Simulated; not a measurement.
# The cost of calculations on Li6H6

Li6H6 has 12 atoms, and is taken here as neutral and with spin multiplicity 3, which need not be its ground state. A run at the PBE0-D4/def2-TZVPD level (156 basis functions) took 5.5 s, on 4 threads of an Arm Neoverse V1. Every run below took under ten seconds.

Neighbour distances: Li–Li 2.48 to 2.78 Å, Li–H 1.80 to 1.99 Å. Single points, computed with an electronic-structure code. Settings: def2-TZVPD (156 functions); unrestricted; no search from other starts. Hardware for each run: 4 threads of an Arm Neoverse V1.
- PBE-D4 (started from an earlier run): 3.3 s; energy −48.52426 hartree
- r²SCAN-D4 (started from an earlier run): 7.0 s; energy −48.63327 hartree
- PBE0-D4: 5.5 s; energy −48.54111 hartree

No ratio to PBE-D4 is drawn for r²SCAN-D4 or PBE0-D4, because of different settings or a start from an earlier run.

The PBE0-D4 run was launched with `dft run in.yaml --threads 4 --pin off --events-out ev --progress --plain --max-ram 3916MiB`.

Each time is the wall time of a single run on a shared host, where other jobs can slow it. The times of the program are those of a development build of December 2026. The results hold for the settings shown, and need not be converged.
